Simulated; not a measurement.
How long does CCSD(T) take for AlSiP?

AlSiP has 3 atoms, and is taken here with a charge of +1 and with spin multiplicity 2. A run at the CCSD(T)/def2-QZVPP level (210 basis functions) finished in 7.3 min, on 4 threads of an Arm Neoverse V2. Every run below took under ten minutes.

Neighbour distances: Al–P 2.14 Å, Al–Si 2.37 Å. Single points, run with an electronic-structure code. Settings: unrestricted.

Method   Basis                       Energy (hartree)  Correlation energy (hartree)  Wall time  Hardware                                            Notes
BLYP     def2-QZVPP (210 functions)  −872.93755        –                             1.8 min    1 thread, Arm Neoverse V2
PBE      def2-QZVPP (210 functions)  −872.47708        –                             2.1 min    1 thread, Arm Neoverse V2
B97M-V   def2-QZVPP (210 functions)  −872.68689        –                             4.7 min    1 thread, Arm Neoverse V2
r²SCAN   def2-QZVPP (210 functions)  −872.82673        –                             4.1 min    1 thread, Arm Neoverse V2
HF       def2-QZVPP (210 functions)  −871.29820        –                             1.9 min    1 thread, Arm Neoverse V2
B3LYP    def2-QZVPP (210 functions)  −872.96869        –                             1.9 min    1 thread, Arm Neoverse V2
PBE0     def2-QZVPP (210 functions)  −872.54481        –                             94 s       1 thread, Arm Neoverse V2
ωB97M-V  def2-QZVPP (210 functions)  −872.85494        –                             6.4 min    1 thread, Arm Neoverse V2
B2PLYP   def2-QZVPP (210 functions)  −872.55268        –                             3.4 min    1 thread, Arm Neoverse V2                           15 frozen orbitals
CCSD(T)  def2-TZVPP (126 functions)  −871.53538        −0.26142                      22 s       1 × NVIDIA H100 + 2 threads, AMD EPYC 7R13 (Zen 3)  15 frozen orbitals
CCSD(T)  def2-QZVPP (210 functions)  −871.57389        −0.27567                      7.3 min    4 threads, Arm Neoverse V2                          15 frozen orbitals

No ratio to PBE/def2-QZVPP is drawn for the higher levels, because of different hardware or settings or searches for a lower state. ⟨S²⟩ of the unrestricted determinant reaches 2.25, against 0.75 for a pure spin state. The T1 diagnostic reaches 0.090, so coupled cluster is less dependable here than usual.

The CCSD(T)/def2-QZVPP run was launched with:
    dft run in.yaml --threads 4 --pin off --events-out ev --progress --plain --max-ram 9574MiB

Each time is the wall time of a single run on a shared host, where other jobs can slow it. Other jobs may have used the GPU too. The program was a development build of December 2026, and later builds may differ in speed. Unless noted, its times include a search for a lower state from other starts. Results belong to these settings; their convergence is not shown here.
